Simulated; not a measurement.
# What PBEsol and HSE06 cost for SrTa7O19

The system is a supercell of composition SrTa7O19 with a charge of −1 per cell. A run at the HSE06 level (27 atoms, 1×1×1 shifted k mesh) finished in 13 s, on one NVIDIA H100 GPU and 2 threads of an AMD EPYC 7R13 (Zen 3), building on an earlier run. Every run below took under a minute.

Cell: 27 atoms, edges of 12.505, 6.727 and 13.272 Å, angles of 68.6°, 30.1° and 81.3°, 18.07 Å³ per atom. Single points with forces, computed with an electronic-structure code. Settings: a 1×1×1 shifted k mesh; no spin polarisation. Each run used one NVIDIA H100 GPU and 2 threads of an AMD EPYC 7R13 (Zen 3).
- PBEsol (plane waves to 550 eV with PAW (an earlier set)): 2.1 s; gap 3.21 eV, largest force 0.029 eV/Å
- r²SCAN (plane waves to 500 eV with PAW (an earlier set)): 4.2 s; gap 3.65 eV, largest force 0.377 eV/Å
- HSE06 (plane waves to 420 eV with PAW (an earlier set); started from an earlier run; also populations and analysis of states): 13 s; gap 4.70 eV, largest force 0.658 eV/Å

No ratio to PBEsol is drawn for r²SCAN or HSE06, since the runs differ in settings.

Times are wall-clock times, each measured once on a shared host, where other jobs can slow it. Other jobs may have used the GPU too. The program was a development build of December 2026, and later builds may differ in speed. Gaps lie between the cell's highest filled and lowest empty level on the k mesh. The 1×1×1 mesh is coarse, and a denser one would cost more. The results hold for the settings shown, and need not be converged.
